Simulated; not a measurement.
Timings for SrSnP: PBE, r²SCAN and more

The system is a crystal of composition SrSnP. A relaxation of cell and atoms at the r²SCAN level (6 atoms, 8×8×4 k mesh) took 74 s, on 2 threads of an Arm Neoverse V2. Every run below took under five minutes.

Starting cell: 6 atoms, space group P4/nmm, edges of 4.381, 4.381 and 8.982 Å, angles of 90°, 28.74 Å³ per atom. Relaxations of cell and atoms, run with an electronic-structure code. Settings: an 8×8×4 k mesh; no spin polarisation. Each run used 2 threads of an Arm Neoverse V2.

Method  Basis        Relaxed volume (Å³/atom)  Gap (eV)  Wall time  Notes
PBE     PAW, 420 eV  29.05                     none      61 s       also fields on a grid
PBEsol  PAW, 420 eV  27.66                     none      61 s       also fields on a grid
r²SCAN  PAW, 500 eV  28.70                     none      74 s

No ratio to PBE is drawn for r²SCAN, since the runs differ in settings.

The r²SCAN run was launched with:
    dft run input.yaml --threads 2 --pin off --max-ram 5120MiB --backend cpu --events-out ev --progress --plain --runs-dir out

Each time is the wall time of a single run on a host shared with other jobs, which makes it rough. The program was a development build of December 2026, and later builds may differ in speed. The results hold for the settings shown, and need not be converged.
